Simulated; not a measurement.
# How long does CCSD(T) take for CH6AlNZn?

CH6AlNZn (SMILES C[N]([AlH2])[ZnH]) has 10 atoms, and is taken here as neutral and with spin multiplicity 1. A run at the CCSD(T)/def2-SVP level (107 basis functions) finished in 14 s, on 2 threads of an Arm Neoverse V1.

Neighbour distances include: Zn–N 1.82 Å, Al–N 1.78 Å, C–N 1.47 Å, Zn–H 1.52 Å. Single points, computed with an electronic-structure code. Hardware for each run: 2 threads of an Arm Neoverse V1.
- MP2 (def2-TZVPP, 252 functions; 12 frozen orbitals): 7.2 s; energy −2116.89560 hartree, correlation energy −1.32320 hartree
- CCSD(T) (def2-SVP, 107 functions; 12 frozen orbitals): 14 s; energy −2115.93464 hartree, correlation energy −0.79860 hartree

No ratio is drawn from the two times, since the runs differ in settings.

The CCSD(T)/def2-SVP run was launched with `dft run input.yaml --threads 2 --pin off --max-ram 4350MiB --events-out events.jsonl --progress --plain --runs-dir runs`.

Each time is the wall time of a single run on a shared host, where other jobs can slow it. The times of the program are those of a development build of December 2026. Unless noted, its times include a search for a lower state from other starts. The results hold for the settings shown, and need not be converged.
